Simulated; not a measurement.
# Timings for C2H6CdO: PBE, PBE0 and more

C2H6CdO has 10 atoms, and is taken here as neutral and with spin multiplicity 3, which need not be its ground state. A run at the PBE0-D4/def2-TZVP level (169 basis functions) took 20 s, on 4 threads of an Intel Xeon at 2.5 GHz. Every run below took under a minute.

Neighbour distances: Cd–O 1.98 Å, Cd–C 2.09 Å, C–O 1.38 Å, C–H 1.10 to 1.11 Å. Single points, computed with an electronic-structure code. Settings: def2-TZVP (169 functions); unrestricted; no search from other starts; core potential. Hardware for each run: 4 threads of an Intel Xeon at 2.5 GHz.

| Method | Energy (hartree) | Wall time | Notes |
| --- | --- | --- | --- |
| PBE-D4 | −322.50634 | 7.0 s | started from an earlier run |
| r²SCAN-D4 | −322.65838 | 19 s | started from an earlier run |
| PBE0-D4 | −322.49777 | 20 s |  |

No ratio to PBE-D4 is drawn for r²SCAN-D4 or PBE0-D4, because of different settings or a start from an earlier run.

The PBE0-D4 run was launched with `dft run in.yaml --threads 4 --pin off --events-out ev --progress --plain --max-ram 3916MiB`.

Each time is the wall time of a single run on a host shared with other jobs, which makes it rough. The times of the program are those of a development build of December 2026. Results belong to these settings; their convergence is not shown here.
